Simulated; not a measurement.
# How long does HSE06 take for Si72N95?

The system is a supercell of composition Si72N95 with a charge of +2 per cell. A run at the HSE06 level (167 atoms, 1×1×1 shifted k mesh) needed 2.6 min, on one NVIDIA GB200 GPU and 8 threads of an Arm Neoverse V2. Every run below took under five minutes.

Cell: 167 atoms, edges of 15.249, 15.249 and 8.731 Å, angles of 90°, 90° and 120°, 10.53 Å³ per atom. Single point with forces, populations and analysis of states, run with an electronic-structure code. Settings: plane waves to 420 eV with PAW; a 1×1×1 shifted k mesh; spin-polarised; symmetry off. HSE06 took 2.6 min on one NVIDIA GB200 GPU and 8 threads of an Arm Neoverse V2. Result: gap 0.18 eV, largest force 0.382 eV/Å, net moment 1.00 μB.

At one k point in this cell, the results of HSE06 may be off.

Starting cell: 167 atoms, edges of 15.249, 15.249 and 8.731 Å, angles of 90°, 90° and 120°, 10.53 Å³ per atom. Its atoms' positions may differ from those above. Relaxation of the atoms, computed with an electronic-structure code. Further output: populations. Settings: plane waves to 420 eV with PAW; a 1×1×1 shifted k mesh; spin-polarised; symmetry off. PBEsol took 11 s on one NVIDIA GB200 GPU and 8 threads of an Arm Neoverse V2. Result: gap 0.04 eV, net moment 0.78 μB.

The HSE06 run was launched with `dft run in.yaml --threads 8 --pin off --max-ram 118750MiB --runs-dir r --events-out ev --progress --plain --backend cuda --devices 0, --max-vram 170GiB`.

Times are wall-clock times, each measured once on a host shared with other jobs, which makes it rough. Other jobs may have used the GPU too. The times of the program are those of a development build of December 2026. With spin, its times can include a search for a lower state. Gaps lie between the cell's highest filled and lowest empty level on the k mesh. The 1×1×1 mesh is coarse, and a denser one would cost more. Results belong to these settings; their convergence is not shown here.
